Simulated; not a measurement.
# KNH3 at 11 levels of theory: results, times and hardware

KNH3 has 5 atoms, and is taken here with a charge of +1 and with spin multiplicity 1. A run at the CCSD(T)/def2-TZVPPD level (124 basis functions) took 2.5 s, on 2 threads of an Arm Neoverse V2. Every run below took under ten seconds.

Neighbour distances: K–N 2.79 Å, N–H 1.02 Å. Single points, computed with an electronic-structure code. Hardware for each run: 2 threads of an Arm Neoverse V2.

| Method | Basis | Energy (hartree) | Correlation energy (hartree) | Wall time | Notes |
| --- | --- | --- | --- | --- | --- |
| BLYP-D4 | def2-TZVPPD (124 functions) | −656.34047 | – | 1.2 s |  |
| PBE-D4 | def2-TZVPPD (124 functions) | −656.07270 | – | 1.0 s |  |
| B97M-V | def2-TZVPPD (124 functions) | −656.20072 | – | 4.3 s |  |
| r²SCAN-D4 | def2-TZVPPD (124 functions) | −656.29534 | – | 1.9 s |  |
| HF | STO-3G (21 functions) | −648.52061 | – | 0.10 s |  |
| B3LYP-D4 | def2-TZVPPD (124 functions) | −656.38288 | – | 1.4 s |  |
| HSE06-D4 | def2-TZVPPD (124 functions) | −656.11622 | – | 1.4 s |  |
| ωB97M-V | def2-TZVPPD (124 functions) | −656.30880 | – | 4.6 s |  |
| B2PLYP | def2-TZVPPD (124 functions) | −656.17020 | – | 2.1 s | 6 frozen orbitals |
| MP2 | def2-QZVPPD (232 functions) | −655.72344 | −0.45300 | 3.2 s | 6 frozen orbitals |
| CCSD(T) | def2-TZVPPD (124 functions) | −655.67937 | −0.42288 | 2.5 s | 6 frozen orbitals |

On like hardware and at like settings, ωB97M-V/def2-TZVPPD took about 4.6 times as long as PBE-D4/def2-TZVPPD, B2PLYP/def2-TZVPPD about 2.1 times and CCSD(T)/def2-TZVPPD about 2.5 times. No ratio to PBE-D4/def2-TZVPPD is drawn for MP2/def2-QZVPPD, since the runs differ in settings.

The CCSD(T)/def2-TZVPPD run was launched with `dft run in.yaml --threads 2 --pin off --events-out ev --progress --plain --max-ram 5222MiB`.

Each time is the wall time of a single run on a host shared with other jobs, which makes it rough. The times of the program are those of a development build of December 2026. Unless noted, its times include a search for a lower state from other starts. The results hold for the settings shown, and need not be converged.
